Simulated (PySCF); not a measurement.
# How long does B3LYP take for C4H9BN2Si?

C4H9BN2Si (SMILES [SiH3]C#CB1NCCN1) has 17 atoms, and is taken here as neutral and with spin multiplicity 1. A TDDFT calculation at the B3LYP/def2-SVPD level (236 basis functions) finished in 56 s in PySCF, on 1 thread of an Arm Neoverse V1.

Neighbour distances include: Si–C 1.84 Å, C–N 1.45 Å, C–C 1.21 to 1.54 Å, B–N 1.41 Å. TDDFT calculation with polarisability, computed with PySCF 2.14.0 (with in-house routines). Settings: def2-SVPD (236 functions); density fitting. B3LYP (8 singlets and 3 triplets) took 56 s on 1 thread of an Arm Neoverse V1. Result: lowest singlet excitation 4.71 eV, HOMO–LUMO gap 5.35 eV.

The geometry is the same as above. NMR calculation with field gradients and fields on a grid, computed with PySCF 2.14.0 (with in-house routines). Settings: pcSseg-1 (188 functions); density fitting. PBE0 took 42 s on 1 thread of an Arm Neoverse V1. Result: mean C shielding 106.5 ppm, mean H shielding 28.12 ppm, HOMO–LUMO gap 5.73 eV.

Times are wall-clock times, each measured once on a host shared with other jobs, which makes it rough. Results belong to these settings; their convergence is not shown here.
